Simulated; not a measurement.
# C4H6F2OS at 3 levels of theory: results, times and hardware

C4H6F2OS (SMILES CC(=S)OCC(F)F) has 14 atoms, and is taken here as neutral and with spin multiplicity 1. A run at the CCSD(T)/def2-SVP level (146 basis functions) finished in 40 s, on 4 threads of an Arm Neoverse V2. Every run below took under a minute.

Neighbour distances include: C–S 1.63 Å, C–F 1.35 Å, C–O 1.33 to 1.41 Å, C–C 1.49 to 1.51 Å. Single points, computed with an electronic-structure code. Each run used 4 threads of an Arm Neoverse V2.
- MP2 (def2-TZVPP, 343 functions; 12 frozen orbitals): 9.0 s; energy −827.97674 hartree, correlation energy −1.55980 hartree
- CCSD(T) (def2-SVP, 146 functions; 12 frozen orbitals): 40 s; energy −827.07579 hartree, correlation energy −1.31109 hartree

No ratio is drawn from the two times, since the runs differ in settings.

Another geometry was used too. Neighbour distances include: C–S 1.63 Å, C–F 1.35 Å, C–O 1.33 to 1.41 Å, C–C 1.49 to 1.52 Å. Single point, computed with an electronic-structure code. Settings: def2-SVP (146 functions); no search from other starts. r²SCAN-D4 took 1.8 s on 4 threads of an Arm Neoverse V2. Result: energy −828.43843 hartree.

The CCSD(T)/def2-SVP run was launched with `dft run input.yaml --threads 4 --pin off --max-ram 7830MiB --events-out events.jsonl --progress --plain --runs-dir runs`.

Each time is the wall time of a single run on a host shared with other jobs, which makes it rough. The times of the program are those of a development build of December 2026. Unless noted, its times include a search for a lower state from other starts. The results hold for the settings shown, and need not be converged.
